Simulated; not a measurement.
# What HF and r²SCAN cost for CH7AlSiTe

CH7AlSiTe (SMILES C[Si+]([AlH3-])[TeH]) has 11 atoms, and is taken here as neutral and with spin multiplicity 1. A run at the r²SCAN-D4/def2-SVP level (111 basis functions) finished in 2.1 s, on 2 threads of an Arm Neoverse V2. Every run below took under ten seconds.

Neighbour distances include: Si–Te 2.50 Å, Al–Si 2.53 Å, Si–C 1.93 Å, Te–H 1.64 Å. Single points, computed with an electronic-structure code. Each run used 2 threads of an Arm Neoverse V2.

| Method | Basis | Energy (hartree) | Wall time | Notes |
| --- | --- | --- | --- | --- |
| r²SCAN-D4 | def2-SVP (111 functions) | −842.04166 | 2.1 s | no search from other starts; core potential |
| HF | STO-3G (57 functions) | −7113.19210 | 0.42 s |  |

No ratio is drawn from the two times, since the runs differ in settings.

The r²SCAN-D4/def2-SVP run was launched with `dft run input.yaml --threads 2 --pin off --max-ram 4350MiB --events-out events.jsonl --progress --plain --runs-dir runs`.

Times are wall-clock times, each measured once on a shared host, where other jobs can slow it. The times of the program are those of a development build of December 2026. Unless noted, its times include a search for a lower state from other starts. The results hold for the settings shown, and need not be converged.
